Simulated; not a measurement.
# The cost of calculations on C2H6NOSb

C2H6NOSb (SMILES N[CH2][SbH][CH]=O) has 11 atoms, and is taken here as neutral and with spin multiplicity 1. A run at the CCSD(T)/def2-TZVPP level (258 basis functions) took 5.8 min, on 4 threads of an Arm Neoverse V1.

Neighbour distances include: C–Sb 2.17 to 2.21 Å, C–O 1.20 Å, C–N 1.45 Å, Sb–H 1.72 Å. Single points, run with an electronic-structure code. Settings: core potential. Each one ran with 4 threads of an Arm Neoverse V1.

| Method | Basis | Energy (hartree) | Correlation energy (hartree) | HOMO–LUMO gap (eV) | Dipole (D) | Wall time | Notes |
| --- | --- | --- | --- | --- | --- | --- | --- |
| PBE-D4 | def2-TZVPP (258 functions) | −449.85247 | – | 2.81 | 1.18 | 2.9 s | also forces |
| r²SCAN-D4 | def2-TZVPP (258 functions) | −450.07452 | – | 3.26 | 1.26 | 5.5 s | also forces |
| B3LYP-D4 | def2-TZVPP (258 functions) | −450.19721 | – | 4.72 | 1.34 | 5.5 s | also forces |
| PBE0-D4 | def2-TZVPP (258 functions) | −449.86650 | – | 5.15 | – | 3.4 s |  |
| ωB97X-V | def2-TZVPP (258 functions) | −450.00654 | – | 9.63 | – | 9.0 s |  |
| B2PLYP | def2-TZVPP (258 functions) | −449.72042 | – | – | – | 7.5 s | 8 frozen orbitals |
| MP2 | def2-QZVPP (490 functions) | −449.27237 | −1.42691 | – | – | 29 s | 8 frozen orbitals |
| CCSD(T) | def2-TZVPP (258 functions) | −449.03068 | −1.19687 | – | – | 5.8 min | 8 frozen orbitals |

With matching settings and hardware, r²SCAN-D4/def2-TZVPP took about 1.9 times as long as PBE-D4/def2-TZVPP, and B3LYP-D4/def2-TZVPP about 1.9 times. No ratio to PBE-D4/def2-TZVPP is drawn for the other higher levels, since the runs differ in settings.

The CCSD(T)/def2-TZVPP run was launched with `dft run in.yaml --threads 4 --pin off --events-out ev --progress --plain --max-ram 10444MiB`.

Each time is the wall time of a single run on a shared host, where other jobs can slow it. The program was a development build of December 2026, and later builds may differ in speed. Unless noted, its times include a search for a lower state from other starts. The results hold for the settings shown, and need not be converged.
